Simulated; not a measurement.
# GaAlGeHO: results and run times by method

GaAlGeHO has 5 atoms, and is taken here with a charge of −1 and with spin multiplicity 1. A run at the r²SCAN-D4/def2-SVPD level (131 basis functions) took 5.7 s, on 2 threads of an Arm Neoverse N1.

Neighbour distances include: Ga–Ge 2.88 Å, Al–Ge 2.39 Å, Ga–Al 2.78 Å, Ga–O 2.08 Å. No bond of normal length joins GaAlGeO and H, which come within 1.95 Å. Single points, run with an electronic-structure code. Hardware for each run: 2 threads of an Arm Neoverse N1.

| Method | Basis | Energy (hartree) | HOMO–LUMO gap (eV) | Wall time | Notes |
| --- | --- | --- | --- | --- | --- |
| r²SCAN-D4 | def2-SVPD (131 functions) | −4319.49190 | 1.07 | 5.7 s | no search from other starts |
| HF | STO-3G (51 functions) | −4265.80779 | – | 3.6 s |  |

No ratio is drawn from the two times, since the runs differ in settings. The highest filled level lies above zero in at least one run, where the extra charge is then held only by the finite basis.

The r²SCAN-D4/def2-SVPD run was launched with `dft run input.yaml --threads 2 --pin off --max-ram 4350MiB --events-out events.jsonl --progress --plain --runs-dir runs`.

Times are wall-clock times, each measured once on a shared host, where other jobs can slow it. The times of the program are those of a development build of December 2026. Unless noted, its times include a search for a lower state from other starts. The results hold for the settings shown, and need not be converged.
